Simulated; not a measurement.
# The cost of calculations on C2H2AlP

C2H2AlP (SMILES [AlH2][C]C#P) has 6 atoms, and is taken here as neutral and with spin multiplicity 1. A run at the r²SCAN-D4/def2-SVP level (74 basis functions) took 3.0 s, on 1 thread of an Arm Neoverse V1. Every run below took under ten seconds.

Neighbour distances: C–P 1.67 Å, Al–C 1.94 Å, C–C 1.25 Å, Al–H 1.55 Å. Single points, computed with an electronic-structure code. Hardware for each run: 1 thread of an Arm Neoverse V1.

| Method | Basis | Energy (hartree) | Wall time | Notes |
| --- | --- | --- | --- | --- |
| r²SCAN-D4 | def2-SVP (74 functions) | −660.70930 | 3.0 s | no search from other starts |
| HF | STO-3G (30 functions) | −651.74362 | 0.28 s |  |

No cost ratio is given, since the runs differ in settings.

The r²SCAN-D4/def2-SVP run was launched with `dft run input.yaml --threads 1 --pin off --max-ram 2610MiB --events-out events.jsonl --progress --plain --runs-dir runs`.

Times are wall-clock times, each measured once on a host shared with other jobs, which makes it rough. The times of the program are those of a development build of December 2026. Unless noted, its times include a search for a lower state from other starts. The results hold for the settings shown, and need not be converged.
